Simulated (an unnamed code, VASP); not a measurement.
# The cost of calculations on Mg3SnO

The system is a crystal of composition Mg3SnO. A run at the HSE06 level (5 atoms, 4×4×4 k mesh) needed 12 s in the unnamed code, on 4 threads of an Arm Neoverse V2.

Cell: 5 atoms, space group Pm-3m, edges of 4.344 Å, angles of 90°, 16.40 Å³ per atom. Single points with forces and stress, run with the unnamed code. Settings: no spin polarisation.

| Method | Basis | k mesh | Gap (eV) | Pressure (GPa) | Wall time | Hardware | Notes |
| --- | --- | --- | --- | --- | --- | --- | --- |
| PBE | PAW, 420 eV | 6×6×6 | none | 2.3 | 2.2 s | 2 threads, Arm Neoverse V1 | also bands on a path |
| PBEsol | PAW, 420 eV | 4×4×4 | 0.40 | 0.0 | 0.65 s | 4 threads, Arm Neoverse V2 |  |
| r²SCAN | PAW, 500 eV | 6×6×6 | none | 0.0 | 5.2 s | 2 threads, Arm Neoverse V1 | also bands on a path |
| HSE06 | PAW, 420 eV | 4×4×4 | 0.74 | 0.1 | 12 s | 4 threads, Arm Neoverse V2 |  |
| PBE0 | PAW, 420 eV | 4×4×4 | 1.12 | 0.1 | 27 s | 1 × NVIDIA H100 + 2 threads, AMD EPYC 7R13 (Zen 3) |  |

No ratio to PBE is drawn for r²SCAN, HSE06 or PBE0, since the runs differ in hardware or settings. The gap is 0.34 eV wider with HSE06 than with PBEsol.

Starting cell: 5 atoms, space group Pm-3m, edges of 4.388 Å, angles of 90°, 16.90 Å³ per atom. Relaxations of cell and atoms, computed with VASP 6.6.1. Settings: plane waves to 600 eV with PAW (Mg, O, Sn_d); a 6×6×6 k mesh; no spin polarisation. Hardware for each run: 1 MPI rank on an Intel Xeon Platinum 8259CL (Cascade Lake).

| Method | Relaxed volume (Å³/atom) | Gap (eV) |
| --- | --- | --- |
| LDA | 15.65 | none |
| r²SCAN | 16.30 | none |

The cell relaxes to 16.30 Å³ per atom with r²SCAN, against 15.65 with LDA.

The HSE06 run was launched with `dft run input.yaml --threads 4 --pin off --max-ram 4608MiB --backend cpu --events-out ev --progress --plain --runs-dir out`.

Each time is the wall time of a single run on a host shared with other jobs, which makes it rough. Other jobs may have used the GPU too. The unnamed code was a development build of December 2026, and later builds may differ in speed. Gaps are read on the k mesh, which can miss the band edges. Results belong to these settings; their convergence is not shown here.
